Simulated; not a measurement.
# The cost of calculations on C5H3ClF3N

C5H3ClF3N (SMILES FC(F)(F)c1ccc(Cl)[nH]1) has 13 atoms, and is taken here as neutral and with spin multiplicity 1. A run at the CCSD(T)/def2-SVP level (159 basis functions) needed 4.0 min, on 2 threads of an Intel Xeon at 2.5 GHz (Skylake/Cascade Lake). Every run below took under five minutes.

Neighbour distances include: C–Cl 1.71 Å, C–F 1.33 to 1.34 Å, C–N 1.36 to 1.37 Å, C–C 1.38 to 1.48 Å. Single points, run with an electronic-structure code. Hardware for each run: 2 threads of an Intel Xeon at 2.5 GHz (Skylake/Cascade Lake).

| Method | Basis | Energy (hartree) | Correlation energy (hartree) | Wall time | Notes |
| --- | --- | --- | --- | --- | --- |
| MP2 | def2-TZVPP (363 functions) | −1005.49732 | −1.91576 | 66 s | 14 frozen orbitals |
| CCSD(T) | def2-SVP (159 functions) | −1004.35543 | −1.57953 | 4.0 min | 14 frozen orbitals |

No cost ratio is given, since the runs differ in settings.

Another geometry was used too. Neighbour distances include: C–Cl 1.70 Å, C–F 1.34 Å, C–N 1.36 to 1.37 Å, C–C 1.37 to 1.49 Å. Single point, computed with an electronic-structure code. Settings: def2-SVP (159 functions); no search from other starts. r²SCAN-D4 took 6.6 s on 2 threads of an Intel Xeon at 2.5 GHz (Skylake/Cascade Lake). Result: energy −1005.97906 hartree, HOMO–LUMO gap 5.05 eV.

The CCSD(T)/def2-SVP run was launched with `dft run input.yaml --threads 2 --pin off --max-ram 5220MiB --events-out events.jsonl --progress --plain --runs-dir runs`.

Times are wall-clock times, each measured once on a host shared with other jobs, which makes it rough. The times of the program are those of a development build of December 2026. Unless noted, its times include a search for a lower state from other starts. Results belong to these settings; their convergence is not shown here.
